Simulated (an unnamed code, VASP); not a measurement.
# What r²SCAN cost for Ru6Al6

The system is a slab of composition Ru6Al6. A relaxation of the atoms at the r²SCAN level (12 atoms, 10×8×1 k mesh) needed 3.8 min in the unnamed code, on 4 threads of an Intel Xeon 6975P-C (Granite Rapids).

Starting cell: 12 atoms, edges of 4.218, 5.166 and 20.088 Å, angles of 90°. Relaxation of the atoms, run with the unnamed code. Further output: fields on a grid. Settings: plane waves to 500 eV with PAW (an earlier set); a 10×8×1 k mesh; no spin polarisation. r²SCAN took 3.8 min on 4 threads of an Intel Xeon 6975P-C (Granite Rapids). Result: no gap.

Another structure of this composition: 12 atoms, edges of 2.973, 4.205 and 24.512 Å, angles of 90°. Single point with forces and stress, run with VASP 6.6.1. Settings: plane waves to 400 eV with PAW (Al, Ru_pv); a 14×10×1 k mesh; no spin polarisation; PBE-D3(BJ). Result: no gap, largest force 0.007 eV/Å.

The r²SCAN run was launched with `dft run input.yaml --threads 4 --pin off --max-ram 10240MiB --backend cpu --events-out ev --progress --plain --runs-dir out`.

Times are wall-clock times, each measured once on a shared host, where other jobs can slow it. The times of the unnamed code are those of a development build of December 2026. Results belong to these settings; their convergence is not shown here.
